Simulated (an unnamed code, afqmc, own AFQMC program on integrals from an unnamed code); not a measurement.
Timings for GaNH3S: PBE and more

GaNH3S has 6 atoms, and is taken here as neutral and with spin multiplicity 2.

Neighbour distances: Ga–S 2.25 Å, Ga–N 1.82 Å, S–H 1.35 Å, N–H 1.01 Å. Single points, run with the unnamed code. Settings: unrestricted.

Method   Basis                       Energy (hartree)  Correlation energy (hartree)  Wall time  Hardware                                           Notes
PBE      def2-TZVP (134 functions)   −2379.13351       –                             3.4 s      1 thread, AMD EPYC 7R13 (Zen 3)
r²SCAN   def2-TZVP (134 functions)   −2379.59659       –                             8.0 s      1 thread, AMD EPYC 7R13 (Zen 3)
B3LYP    def2-TZVP (134 functions)   −2379.73341       –                             4.9 s      1 thread, AMD EPYC 7R13 (Zen 3)
PBE0     def2-TZVP (134 functions)   −2379.20705       –                             4.6 s      1 thread, AMD EPYC 7R13 (Zen 3)
ωB97M-V  def2-TZVP (134 functions)   −2379.51072       –                             16 s       1 thread, AMD EPYC 7R13 (Zen 3)
B2PLYP   def2-TZVP (134 functions)   −2379.07474       –                             8.5 s      1 thread, AMD EPYC 7R13 (Zen 3)                    20 frozen orbitals
CCSD(T)  def2-TZVPP (163 functions)  −2377.55283       −0.50154                      7.5 s      1 × NVIDIA H100 + 1 thread, AMD EPYC 7R13 (Zen 3)  20 frozen orbitals
CCSD(T)  def2-QZVPP (306 functions)  −2377.64004       −0.53432                      23 s       1 × NVIDIA H100 + 1 thread, AMD EPYC 7R13 (Zen 3)  20 frozen orbitals

No ratio to PBE/def2-TZVP is drawn for the higher levels, because of different hardware or settings or searches for a lower state.

The geometry is the same as above. Single point, run with afqmc (an in-house AFQMC program). Settings: def2-TZVP (134 functions); unrestricted; 17 correlated electrons; integrals made beforehand. AFQMC/HF (phaseless, with the HF trial state; statistical error 1.18 millihartree) result: energy −2377.54382 hartree.

Neighbour distances at the start: Ga–S 2.21 Å, Ga–N 1.85 Å, S–H 1.33 Å, N–H 1.01 Å. Geometry optimisation, run with the unnamed code. Settings: def2-SVP (79 functions); unrestricted. PBE0 took 52 s on one NVIDIA H100 GPU and 1 thread of an AMD EPYC 7R13 (Zen 3). Result: energy −2378.75441 hartree, dipole 1.60 D.

The AFQMC/HF/def2-TZVP run was launched with:
    afqmc ham --method phaseless --trial hf --walkers 1000 --populations 20 --least-time 40 --time-step 0.005 --steps-per-block 20 --equilibration-blocks 112 --max-blocks 4000 --target-error 0.0012000000000000001 --factor-cut 1e-05 --start spin_pure --seed 8175 --taylor-order 6

Each time is the wall time of a single run on a shared host, where other jobs can slow it. Other jobs may have used the GPU too. The times of the unnamed code are those of a development build of December 2026. Unless noted, its times include a search for a lower state from other starts. Results belong to these settings; their convergence is not shown here.
